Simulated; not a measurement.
# What LDA and CCSD(T) cost for C3H9GaGe

C3H9GaGe (SMILES [GaH2][CH]1C[CH2][GeH2]1) has 14 atoms, and is taken here as neutral and with spin multiplicity 1. A run at the CCSD(T)/def2-TZVPP level (315 basis functions) finished in 4.5 s, on one NVIDIA H100 GPU and 2 threads of an AMD EPYC 7R13 (Zen 3). Every run below took under ten seconds.

Neighbour distances include: Ge–C 1.97 to 1.99 Å, Ga–C 1.95 Å, C–C 1.55 Å, Ge–H 1.54 to 1.55 Å. Single points, computed with an electronic-structure code. Each one ran with one NVIDIA H100 GPU and 2 threads of an AMD EPYC 7R13 (Zen 3).

| Method | Basis | Energy (hartree) | Correlation energy (hartree) | HOMO–LUMO gap (eV) | Dipole (D) | Wall time | Notes |
| --- | --- | --- | --- | --- | --- | --- | --- |
| LDA | def2-TZVPP (315 functions) | −4114.25752 | – | 3.85 | – | 2.3 s |  |
| revPBE-D4 | def2-TZVPP (315 functions) | −4121.28329 | – | 4.08 | – | 1.8 s |  |
| B97M-V | def2-TZVPP (315 functions) | −4120.83986 | – | 4.32 | – | 4.7 s |  |
| r²SCAN-D4 | def2-TZVPP (315 functions) | −4121.49418 | – | 4.47 | 1.18 | 3.0 s | also forces |
| CAM-B3LYP-D4 | def2-TZVPP (315 functions) | −4121.76076 | – | 8.05 | – | 1.8 s |  |
| HSE06-D4 | def2-TZVPP (315 functions) | −4120.92545 | – | 5.14 | – | 2.4 s |  |
| PBE0-D4 | def2-TZVPP (315 functions) | −4120.93413 | – | 5.89 | – | 3.3 s |  |
| B2PLYP | def2-TZVPP (315 functions) | −4120.73278 | – | – | – | 2.3 s | 21 frozen orbitals |
| MP2 | def2-QZVPP (619 functions) | −4119.09097 | −1.55744 | – | – | 5.5 s | 21 frozen orbitals |
| RPA@PBE | def2-TZVPP (315 functions) | −4119.01165 | −1.65201 | – | – | 2.6 s | 21 frozen orbitals |
| CCSD(T) | def2-TZVPP (315 functions) | −4118.53976 | −1.09370 | – | – | 4.5 s | 21 frozen orbitals |

No ratio to LDA/def2-TZVPP is drawn for the higher levels, because of different settings or a GPU on a shared host.

The CCSD(T)/def2-TZVPP run was launched with `dft run in.yaml --threads 2 --pin off --events-out ev --progress --plain --max-ram 22528MiB --backend cuda --devices 0, --max-vram 18GiB`.

Times are wall-clock times, each measured once on a shared host, where other jobs can slow it. Other jobs may have used the GPU too. The program was a development build of December 2026, and later builds may differ in speed. Unless noted, its times include a search for a lower state from other starts. Results belong to these settings; their convergence is not shown here.
